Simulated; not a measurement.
# Li63O32 at 2 levels of theory: results, times and hardware

The system is a supercell of composition Li63O32. A run at the HSE06 level (95 atoms, 1×1×1 shifted k mesh) took 85 s, on one NVIDIA GB300 GPU and 8 threads of an Arm Neoverse V2. Every run below took under five minutes.

Cell: 95 atoms, edges of 9.160 Å, angles of 90°, 8.09 Å³ per atom. Single point with forces, populations and analysis of states, computed with an electronic-structure code. Settings: plane waves to 420 eV with PAW; a 1×1×1 shifted k mesh; spin-polarised; symmetry off. HSE06 took 85 s on one NVIDIA GB300 GPU and 8 threads of an Arm Neoverse V2. Result: gap 0.35 eV, largest force 0.119 eV/Å, net moment 1.00 μB.

At one k point in this cell, the results of HSE06 may be off.

Starting cell: 95 atoms, edges of 9.160 Å, angles of 90°, 8.09 Å³ per atom. Its atoms' positions may differ from those above. Relaxation of the atoms, run with an electronic-structure code. Further output: populations. Settings: plane waves to 420 eV with PAW; a 1×1×1 shifted k mesh; spin-polarised; symmetry off. PBEsol took 8.7 s on one NVIDIA GB300 GPU and 8 threads of an Arm Neoverse V2. Result: no gap, net moment 0.99 μB.

The HSE06 run was launched with `dft run in.yaml --threads 8 --pin off --max-ram 118750MiB --runs-dir r --events-out ev --progress --plain --backend cuda --devices 0,`.

Each time is the wall time of a single run on a shared host, where other jobs can slow it. Other jobs may have used the GPU too. The program was a development build of December 2026, and later builds may differ in speed. With spin, its times can include a search for a lower state. Gaps lie between the cell's highest filled and lowest empty level on the k mesh. The 1×1×1 mesh is coarse, and a denser one would cost more. The results hold for the settings shown, and need not be converged.
